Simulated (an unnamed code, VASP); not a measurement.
# What PBEsol and HSE06 cost for In2Al2As2P2

The system is an interface cell of composition In2Al2As2P2. A run at the HSE06 level (8 atoms, 4×4×1 k mesh) took 37 min in VASP, with 1 MPI rank on an Intel Xeon.

Cell: 8 atoms, edges of 4.156, 4.156 and 11.310 Å, angles of 90°. Single points with forces and stress, run with VASP 6.6.1. Settings: plane waves to 400 eV with PAW (Al, As, In_d, P); no spin polarisation.
- PBEsol (6×6×2 mesh): 5.4 min with 1 MPI rank on an Intel Xeon Platinum 8481C (Sapphire Rapids); gap 1.01 eV, largest force 0.021 eV/Å
- HSE06 (4×4×1 mesh; also fields on a grid): 37 min with 1 MPI rank on an Intel Xeon; gap 1.89 eV, largest force 0.041 eV/Å

No cost ratio is given, since the runs differ in hardware and settings. The time of HSE06 includes a first step with PBE, which took 46 s. A busy host probably lengthened the run of PBEsol.

The cell is the same as above. Single point with forces, populations and analysis of states, computed with the unnamed code. Settings: plane waves to 420 eV with PAW; a 4×4×1 k mesh; no spin polarisation. HSE06 result: gap 1.89 eV, largest force 0.036 eV/Å.

Each step of the HSE06 (VASP) run was launched with `mpirun -np 1 vasp_std > vasp.out`.

Each time is the wall time of a single run on a host shared with other jobs, which makes it rough. The unnamed code was a development build of December 2026. Gaps lie between the cell's highest filled and lowest empty level on the k mesh. The results hold for the settings shown, and need not be converged.
